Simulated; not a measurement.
# The cost of calculations on GeSiH6S

GeSiH6S (SMILES [H][S+]=[Ge-][H].[SiH4]) has 9 atoms, and is taken here as neutral and with spin multiplicity 1. A run at the r²SCAN-D4/def2-SVP level (98 basis functions) finished in 1.6 s, on 2 threads of an Arm Neoverse V2. Every run below took under ten seconds.

Neighbour distances: Ge–S 2.22 Å, Ge–H 1.63 Å, S–H 1.33 Å, Si–H 1.46 to 1.48 Å. No bond of normal length joins GeH2S and SiH4, which come within 2.65 Å. Single points, computed with an electronic-structure code. Each one ran with 2 threads of an Arm Neoverse V2.

| Method | Basis | Energy (hartree) | Wall time | Notes |
| --- | --- | --- | --- | --- |
| r²SCAN-D4 | def2-SVP (98 functions) | −2767.73322 | 1.6 s | no search from other starts |
| HF | STO-3G (42 functions) | −2733.96537 | 0.16 s |  |

No cost ratio is given, since the runs differ in settings.

The r²SCAN-D4/def2-SVP run was launched with `dft run input.yaml --threads 2 --pin off --max-ram 4350MiB --events-out events.jsonl --progress --plain --runs-dir runs`.

Times are wall-clock times, each measured once on a shared host, where other jobs can slow it. The times of the program are those of a development build of December 2026. Unless noted, its times include a search for a lower state from other starts. Results belong to these settings; their convergence is not shown here.
